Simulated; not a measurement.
SnGeH3F: results and run times by method

SnGeH3F (SMILES [F][Sn][GeH3]) has 6 atoms, and is taken here as neutral and with spin multiplicity 1. A run at the CCSD(T)/def2-TZVP level (147 basis functions) finished in 31 s, on 1 thread of an Intel Xeon 6975P-C (Granite Rapids). Every run below took under a minute.

Neighbour distances: Sn–Ge 2.73 Å, Sn–F 1.97 Å, Ge–H 1.55 Å. Single points, computed with an electronic-structure code. Settings: core potential. Each one ran with 1 thread of an Intel Xeon 6975P-C (Granite Rapids).

Method   Basis                       Energy (hartree)  Correlation energy (hartree)  HOMO–LUMO gap (eV)  Dipole (D)  Wall time  Notes
PBE0     def2-TZVPD (177 functions)  −2392.67584       –                             3.35                2.98        5.7 s      also forces
CCSD(T)  def2-TZVP (147 functions)   −2390.82214       −0.84370                      –                   –           31 s       14 frozen orbitals

No cost ratio is given, since the runs differ in settings.

Another geometry was used too. Neighbour distances: Sn–Ge 3.06 Å, Sn–F 2.07 Å, Ge–H 1.70 to 1.73 Å. Single point, computed with an electronic-structure code. Settings: def2-SVP (87 functions); no search from other starts; core potential. r²SCAN-D4 took 1.2 s on 1 thread of an Intel Xeon 6975P-C (Granite Rapids). Result: energy −2392.63420 hartree, HOMO–LUMO gap 2.73 eV.

The CCSD(T)/def2-TZVP run was launched with:
    dft run input.yaml --threads 1 --pin off --max-ram 2610MiB --events-out events.jsonl --progress --plain --runs-dir runs

Each time is the wall time of a single run on a shared host, where other jobs can slow it. The program was a development build of December 2026, and later builds may differ in speed. Unless noted, its times include a search for a lower state from other starts. The results hold for the settings shown, and need not be converged.
